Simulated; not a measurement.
The cost of calculations on BSiPF3

BSiPF3 (SMILES FB(F)[Si](F)=[P]) has 6 atoms, and is taken here as neutral and with spin multiplicity 2. A run at the CCSD(T)/def2-SVP level (92 basis functions) finished in 29 s, on 2 threads of an Arm Neoverse V2. Every run below took under a minute.

Neighbour distances: Si–P 2.09 Å, Si–F 1.64 Å, B–Si 2.02 Å, B–F 1.33 Å. Single points, computed with an electronic-structure code. Settings: unrestricted. Each run used 2 threads of an Arm Neoverse V2.

Method   Basis                       Energy (hartree)  Correlation energy (hartree)  Wall time  Notes
MP2      def2-TZVPP (208 functions)  −954.01550        −1.03988                      32 s       14 frozen orbitals
CCSD(T)  def2-SVP (92 functions)     −953.18922        −0.84892                      29 s       14 frozen orbitals

No cost ratio is given, since the runs differ in settings. ⟨S²⟩ of the unrestricted determinant reaches 1.19, against 0.75 for a pure spin state.

Another geometry was used too. Neighbour distances: Si–P 2.08 Å, Si–F 1.63 Å, B–Si 1.95 Å, B–F 1.32 Å. Single point, run with an electronic-structure code. Settings: def2-SVP (92 functions); unrestricted; no search from other starts. r²SCAN-D4 took 4.2 s on 2 threads of an Arm Neoverse V2. Result: energy −954.69559 hartree.

The CCSD(T)/def2-SVP run was launched with:
    dft run input.yaml --threads 2 --pin off --max-ram 4350MiB --events-out events.jsonl --progress --plain --runs-dir runs

Each time is the wall time of a single run on a host shared with other jobs, which makes it rough. The times of the program are those of a development build of December 2026. Unless noted, its times include a search for a lower state from other starts. Results belong to these settings; their convergence is not shown here.
